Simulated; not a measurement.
The cost of calculations on CH6BrClHfOSi

CH6BrClHfOSi has 12 atoms, and is taken here as neutral and with spin multiplicity 1. A run at the CCSD(T)/def2-TZVPP level (334 basis functions) finished in 14 s, on one NVIDIA H100 GPU and 2 threads of an AMD EPYC 7R13 (Zen 3). Every run below took under a minute.

Neighbour distances include: Hf–Br 2.51 Å, Hf–Cl 2.34 Å, Hf–Si 3.55 Å, Hf–O 1.91 Å. Single points, computed with an electronic-structure code. Settings: core potential. Each one ran with one NVIDIA H100 GPU and 2 threads of an AMD EPYC 7R13 (Zen 3).

Method      Basis                       Energy (hartree)  Correlation energy (hartree)  HOMO–LUMO gap (eV)  Dipole (D)  Wall time  Notes
BLYP-D4     def2-TZVPP (334 functions)  −3489.14411       –                             4.73                –           3.7 s
revPBE-D4   def2-TZVPP (334 functions)  −3488.82757       –                             4.78                –           3.2 s
B97M-V      def2-TZVPP (334 functions)  −3488.50179       –                             5.38                –           3.7 s
r²SCAN-D4   def2-TZVPP (334 functions)  −3489.06195       –                             5.27                1.86        4.4 s      also forces
HSE06-D4    def2-TZVPP (334 functions)  −3488.43774       –                             6.17                –           4.2 s
PBE0-D4     def2-TZVPP (334 functions)  −3488.45541       –                             6.95                –           4.5 s
r²SCAN0-D4  def2-TZVPP (334 functions)  −3488.99585       –                             7.30                –           4.5 s
PBE-QIDH    def2-TZVPP (334 functions)  −3487.88078       –                             –                   –           3.1 s      21 frozen orbitals
MP2         def2-QZVPP (604 functions)  −3486.75673       −1.74554                      –                   –           6.0 s      21 frozen orbitals
RPA@PBE     def2-TZVPP (334 functions)  −3486.93541       −2.09733                      –                   –           2.9 s      21 frozen orbitals
CCSD(T)     def2-TZVPP (334 functions)  −3486.35457       −1.42116                      –                   –           14 s       21 frozen orbitals

No ratio to BLYP-D4/def2-TZVPP is drawn for the higher levels, because of different settings or a GPU on a shared host.

The CCSD(T)/def2-TZVPP run was launched with:
    dft run in.yaml --threads 2 --pin off --events-out ev --progress --plain --max-ram 22528MiB --backend cuda --devices 0, --max-vram 18GiB

Each time is the wall time of a single run on a shared host, where other jobs can slow it. Other jobs may have used the GPU too. The times of the program are those of a development build of December 2026. Unless noted, its times include a search for a lower state from other starts. The results hold for the settings shown, and need not be converged.
